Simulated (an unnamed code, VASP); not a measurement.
# The cost of calculations on HgPb2Sb2

The system is a crystal of composition HgPb2Sb2. A relaxation of cell and atoms at the r²SCAN+rVV10 level (5 atoms, 6×6×4 k mesh) finished in 1.8 h in VASP, with 1 MPI rank on an AMD EPYC (Zen 5).

Starting cell: 5 atoms, space group P-3m1, edges of 4.881, 4.881 and 7.630 Å, angles of 90°, 90° and 120°, 31.49 Å³ per atom. Relaxation of cell and atoms, computed with VASP 6.6.1. Settings: plane waves to 550 eV with PAW (Hg, Pb_d, Sb); a 6×6×4 k mesh; no spin polarisation. r²SCAN+rVV10 took 1.8 h with 1 MPI rank on an AMD EPYC (Zen 5). Result: relaxed volume 32.79 Å³/atom, no gap.

The time of r²SCAN+rVV10 includes a first relaxation with PBE, which took 18 min.

Starting cell: 5 atoms, space group P-3m1, edges of 4.894, 4.894 and 8.384 Å, angles of 90°, 90° and 120°, 34.78 Å³ per atom. Relaxation of cell and atoms, computed with the unnamed code. Settings: plane waves to 420 eV with PAW; a 6×6×4 k mesh; no spin polarisation; PBEsol. Result: relaxed volume 31.49 Å³/atom, no gap.

Each step of the r²SCAN+rVV10 run was launched with `mpirun -np 1 vasp_std > vasp.out`.

Each time is the wall time of a single run on a host shared with other jobs, which makes it rough. The unnamed code was a development build of December 2026. Results belong to these settings; their convergence is not shown here.
